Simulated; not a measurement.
# What r²SCAN and CCSD(T) cost for C5H9NO

C5H9NO (SMILES C=CCCC(=N)O) has 16 atoms, and is taken here as neutral and with spin multiplicity 1. A run at the CCSD(T)/def2-SVP level (143 basis functions) finished in 63 s, on 2 threads of an Arm Neoverse V2. Every run below took under five minutes.

Neighbour distances include: C–O 1.35 Å, C–N 1.27 Å, C–C 1.34 to 1.54 Å, O–H 0.97 Å. Single points, computed with an electronic-structure code. Hardware for each run: 2 threads of an Arm Neoverse V2.
- MP2 (def2-TZVPP, 343 functions; 7 frozen orbitals): 17 s; energy −325.26576 hartree, correlation energy −1.26567 hartree
- CCSD(T) (def2-SVP, 143 functions; 7 frozen orbitals): 63 s; energy −324.75654 hartree, correlation energy −1.12818 hartree

No ratio is drawn from the two times, since the runs differ in settings.

Another geometry was used too. Neighbour distances include: C–O 1.34 Å, C–N 1.26 Å, C–C 1.32 to 1.54 Å, O–H 0.97 Å. Single point, computed with an electronic-structure code. Settings: def2-SVP (143 functions); no search from other starts. r²SCAN-D4 took 3.9 s on 2 threads of an Arm Neoverse V1. Result: energy −325.46877 hartree, HOMO–LUMO gap 5.71 eV.

The CCSD(T)/def2-SVP run was launched with `dft run input.yaml --threads 2 --pin off --max-ram 5220MiB --events-out events.jsonl --progress --plain --runs-dir runs`.

Times are wall-clock times, each measured once on a shared host, where other jobs can slow it. The times of the program are those of a development build of December 2026. Unless noted, its times include a search for a lower state from other starts. The results hold for the settings shown, and need not be converged.
